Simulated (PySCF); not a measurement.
# What PBE0 and B3LYP cost for C10H11BGeO2

C10H11BGeO2 (SMILES OB(O)c1ccc2cccc-2[c]([GeH3])c1) has 25 atoms, and is taken here as neutral and with spin multiplicity 1. A run at the B3LYP/6-31G* level (236 basis functions) finished in 34 s in PySCF, on 1 thread of an AMD EPYC 7B13 (Zen 3). Every run below took under a minute.

Neighbour distances include: Ge–C 1.97 Å, B–O 1.36 Å, C–C 1.38 to 1.49 Å, B–C 1.59 Å. Single points, run with PySCF 2.14.0 (with in-house routines). Settings: 6-31G* (236 functions); density fitting. Each run used 1 thread of an AMD EPYC 7B13 (Zen 3).
- B3LYP: 34 s; energy −2639.78066 hartree, HOMO–LUMO gap 3.05 eV, dipole 4.23 D
- PBE0: 31 s; energy −2638.82414 hartree, HOMO–LUMO gap 3.35 eV, dipole 4.27 D

Times are wall-clock times, each measured once on a shared host, where other jobs can slow it. The results hold for the settings shown, and need not be converged.
